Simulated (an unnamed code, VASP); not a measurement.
# How long does G₀W₀@r²SCAN take for InAlSb2?

The system is a crystal of composition InAlSb2. A run at the G₀W₀@r²SCAN level (4 atoms, 4×4×4 k mesh) finished in 23 min in the unnamed code, on 2 threads of an Arm Neoverse V2.

Cell: 4 atoms, space group R3m, edges of 7.794 Å, angles of 33.6°, 32.21 Å³ per atom. Single points, run with the unnamed code. Settings: no spin polarisation.

| Method | Basis | k mesh | Gap (eV) | Pressure (GPa) | Largest force (eV/Å) | Wall time | Hardware | Notes |
| --- | --- | --- | --- | --- | --- | --- | --- | --- |
| PBE | PAW, 420 eV | 4×4×4 | 0.37 | 1.4 | 0.072 | 2.7 s | 4 threads, Arm Neoverse N1 | also forces and stress |
| r²SCAN | PAW, 500 eV | 6×6×6 | 0.86 | 0.0 | 0.001 | 15 s | 2 threads, Arm Neoverse V1 | also forces, stress and bands on a path |
| HSE06 | PAW, 420 eV | 4×4×4 | 1.10 | −0.1 | 0.011 | 78 s | 4 threads, Arm Neoverse N1 | also forces and stress |
| PBE0 | PAW, 420 eV | 4×4×4 | 1.71 | −0.3 | 0.013 | 3.5 min | 2 threads, Arm Neoverse V2 | also forces, stress, bands on a path and fields on a grid |
| G₀W₀@r²SCAN | PAW, 500 eV | 4×4×4 | 1.20 | – | – | 23 min | 2 threads, Arm Neoverse V2 | 484 empty bands; screening to 140 eV; contour deformation |

On like hardware and at like settings, HSE06 took about 29 times as long as PBE. No ratio to PBE is drawn for r²SCAN, PBE0 or G₀W₀@r²SCAN, since the runs differ in hardware and settings. From PBE to HSE06 the gap goes from 0.37 to 1.10 eV. The 1.20 eV of G₀W₀@r²SCAN is a quasiparticle gap; its starting point has 0.86 eV.

The cell is the same as above. Single points, computed with VASP 6.6.1. Settings: no spin polarisation.

| Method | Basis | k mesh | Gap (eV) | Pressure (GPa) | Largest force (eV/Å) | Hardware | Notes |
| --- | --- | --- | --- | --- | --- | --- | --- |
| PBE | PAW (Al, In_d, Sb), 520 eV | 6×6×6 | 0.38 | 1.4 | 0.038 | 1 MPI rank, AMD EPYC 9R45 (Zen 5) | also forces and stress |
| r²SCAN | PAW (Al, In_d, Sb), 550 eV | 4×4×4 | 0.86 | 0.1 | 0.012 | 1 MPI rank, Intel Xeon | also forces and stress |
| PBE0 | PAW (Al, In_d, Sb), 400 eV | 4×4×4 | 1.75 | −0.8 | 0.023 | 1 MPI rank, Intel Xeon Platinum 8559C (Emerald Rapids) | also forces, stress and fields on a grid |
| G₀W₀@r²SCAN | PAW (Al_GW, In_d_GW, Sb_d_GW), 500 eV | 4×4×4 | 1.22 | – | – | 1 MPI rank, AMD EPYC (Zen 5) | 232 bands; screening to 80 eV; PRECFOCK = Fast |

The 1.22 eV of G₀W₀@r²SCAN is a quasiparticle gap; its starting point has 0.84 eV.

Starting cell: 4 atoms, space group R3m, edges of 7.856 Å, angles of 33.7°, 33.22 Å³ per atom. Relaxations of cell and atoms, run with the unnamed code. Settings: a 12×12×12 k mesh; no spin polarisation. Each one ran with 1 thread of an Intel Xeon at 2.7 GHz.

| Method | Basis | Relaxed volume (Å³/atom) | Gap (eV) | Wall time |
| --- | --- | --- | --- | --- |
| PBE | PAW, 420 eV | 33.17 | 0.19 | 4.1 min |
| r²SCAN | PAW, 500 eV | 32.22 | 0.86 | 10 min |

No cost ratio is given, since the runs differ in settings.

The G₀W₀@r²SCAN (unnamed code) run was launched with `dft run input.yaml --threads 2 --pin off --max-ram 3686MiB --backend cpu --events-out ev --progress --plain --runs-dir out`.

Times are wall-clock times, each measured once on a shared host, where other jobs can slow it. The times of the unnamed code are those of a development build of December 2026. Gaps are read on the k mesh, which can miss the band edges. The results hold for the settings shown, and need not be converged.
